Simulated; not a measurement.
# How long does r²SCAN take for Ca2Mg3C2?

The system is a crystal of composition Ca2Mg3C2. A run at the r²SCAN level (7 atoms, 12×12×10 k mesh) took 2.5 min, on 1 thread of an Arm Neoverse V2. Every run below took under ten minutes.

Starting cell: 7 atoms, space group Cmmm, edges of 13.824, 13.824 and 3.374 Å, angles of 90°, 90° and 168.2°, 18.89 Å³ per atom. Relaxation of cell and atoms, run with an electronic-structure code. Settings: plane waves to 420 eV with PAW; a 12×12×10 k mesh; no spin polarisation. PBE took 6.0 min on 1 thread of an Arm Neoverse V2. Result: relaxed volume 18.95 Å³/atom, no gap.

Another cell: 7 atoms, space group Cmmm, edges of 14.011, 14.011 and 3.340 Å, angles of 90°, 90° and 168.3°, 18.95 Å³ per atom. Single point with forces and stress, computed with an electronic-structure code. Settings: plane waves to 500 eV with PAW; a 12×12×10 k mesh; no spin polarisation. r²SCAN took 2.5 min on 1 thread of an Arm Neoverse V2. Result: no gap, pressure −0.7 GPa, largest force 0.187 eV/Å.

The r²SCAN run was launched with `dft run input.yaml --threads 1 --pin off --max-ram 2560MiB --backend cpu --events-out ev --progress --plain --runs-dir out`.

Each time is the wall time of a single run on a shared host, where other jobs can slow it. The times of the program are those of a development build of December 2026. The results hold for the settings shown, and need not be converged.
